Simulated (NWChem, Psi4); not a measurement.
Timings for C6H8: MP2 and more

C6H8 (SMILES C1=CCCC=C1) has 14 atoms, and is taken here as neutral and with spin multiplicity 3, which need not be its ground state. A run at the MP2/6-31G* level (100 basis functions) finished in 37 s in NWChem, on 1 thread of an Intel Xeon 6975P-C (Granite Rapids).

Neighbour distances: C–C 1.34 to 1.52 Å, C–H 1.08 to 1.10 Å. Single points, computed with NWChem 7.3.0. Settings: 6-31G* (100 functions); unrestricted. Each run used 1 thread of an Intel Xeon 6975P-C (Granite Rapids).

Method  Energy (hartree)  Correlation energy (hartree)  Dipole (D)  Wall time  Notes
HF      −231.73232        –                             –           31 s
PBE0    −233.01987        –                             0.43        44 s
MP2     −232.46051        −0.72820                      –           37 s       6 frozen orbitals

No ratio to HF is drawn for PBE0 or MP2, since the runs differ in settings.

The geometry is the same as above. Single points with forces, computed with Psi4 1.11. Settings: 6-31G* (100 functions); unrestricted. Each one ran with 1 thread of an Intel Xeon 6975P-C (Granite Rapids).

Method  Energy (hartree)  Dipole (D)
M06-L   −233.26728        0.46
PBE0    −233.01987        0.43

The MP2 run was launched with:
    python run.py

Times are wall-clock times, each measured once on a host shared with other jobs, which makes it rough. Results belong to these settings; their convergence is not shown here.
